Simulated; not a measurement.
# How long does CCSD(T) take for CH7ClOSi3?

CH7ClOSi3 (SMILES O=C[SiH2][SiH]([SiH3])Cl) has 13 atoms, and is taken here as neutral and with spin multiplicity 1. A run at the CCSD(T)/def2-SVP level (135 basis functions) finished in 50 s, on 2 threads of an AMD EPYC (Zen 3). Every run below took under a minute.

Neighbour distances include: Si–Cl 2.09 Å, Si–Si 2.35 Å, Si–C 1.94 Å, C–O 1.21 Å. Single points, run with an electronic-structure code. Each one ran with 2 threads of an AMD EPYC (Zen 3).
- MP2 (def2-TZVPP, 328 functions; 22 frozen orbitals): 38 s; energy −1444.15937 hartree, correlation energy −0.94146 hartree
- CCSD(T) (def2-SVP, 135 functions; 22 frozen orbitals): 50 s; energy −1443.45162 hartree, correlation energy −0.83788 hartree

No ratio is drawn from the two times, since the runs differ in settings.

Another geometry was used too. Neighbour distances include: Si–Cl 2.06 Å, Si–Si 2.32 to 2.34 Å, Si–C 1.93 Å, C–O 1.21 Å. Single point, computed with an electronic-structure code. Settings: def2-SVP (135 functions); no search from other starts. r²SCAN-D4 took 7.5 s on 2 threads of an AMD EPYC (Zen 3). Result: energy −1445.55364 hartree, HOMO–LUMO gap 3.34 eV.

The CCSD(T)/def2-SVP run was launched with `dft run input.yaml --threads 2 --pin off --max-ram 5220MiB --events-out events.jsonl --progress --plain --runs-dir runs`.

Times are wall-clock times, each measured once on a host shared with other jobs, which makes it rough. The times of the program are those of a development build of December 2026. Unless noted, its times include a search for a lower state from other starts. Results belong to these settings; their convergence is not shown here.
